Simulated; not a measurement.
# GaSi2NH6F2: results and run times by method

GaSi2NH6F2 (SMILES F[SiH2]N[SiH2][GaH][F]) has 12 atoms, and is taken here as neutral and with spin multiplicity 1. A run at the r²SCAN-D4/def2-SVP level (140 basis functions) finished in 3.3 s, on 2 threads of an Arm Neoverse V1.

Neighbour distances include: Ga–Si 2.41 Å, Ga–F 1.78 Å, Si–F 1.61 Å, Si–N 1.73 Å. Single points, computed with an electronic-structure code. Each run used 2 threads of an Arm Neoverse V1.

| Method | Basis | Energy (hartree) | HOMO–LUMO gap (eV) | Wall time | Notes |
| --- | --- | --- | --- | --- | --- |
| r²SCAN-D4 | def2-SVP (140 functions) | −2761.21753 | 3.94 | 3.3 s | no search from other starts |
| HF | STO-3G (57 functions) | −2725.44389 | – | 0.99 s |  |

No ratio is drawn from the two times, since the runs differ in settings.

The r²SCAN-D4/def2-SVP run was launched with `dft run input.yaml --threads 2 --pin off --max-ram 6090MiB --events-out events.jsonl --progress --plain --runs-dir runs`.

Each time is the wall time of a single run on a shared host, where other jobs can slow it. The program was a development build of December 2026, and later builds may differ in speed. Unless noted, its times include a search for a lower state from other starts. The results hold for the settings shown, and need not be converged.
